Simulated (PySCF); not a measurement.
Timings for C7H10: BP86, PBE0 and more

C7H10 (SMILES C#CC(C)=CCC) has 17 atoms, and is taken here as neutral and with spin multiplicity 1. A TDDFT calculation at the PBE0/def2-SVPD level (220 basis functions) took 45 s in PySCF, on 1 thread of an Arm Neoverse V2. Every run below took under a minute.

Neighbour distances: C–C 1.20 to 1.53 Å, C–H 1.05 to 1.09 Å. TDDFT calculations with polarisability, run with PySCF 2.14.0 (with in-house routines). Settings: def2-SVPD (220 functions); density fitting. Each one ran with 1 thread of an Arm Neoverse V2.

Method  Lowest singlet excitation (eV)  HOMO–LUMO gap (eV)  Wall time  Notes
BP86    5.27                            4.20                42 s       6 singlets
PBE0    5.62                            6.15                45 s       6 singlets and 2 triplets; also fields on a grid
X3LYP   5.57                            5.87                27 s       3 singlets and 2 triplets; Tamm–Dancoff

No ratio to BP86 is drawn for PBE0 or X3LYP, since the runs differ in settings.

Times are wall-clock times, each measured once on a host shared with other jobs, which makes it rough. Results belong to these settings; their convergence is not shown here.
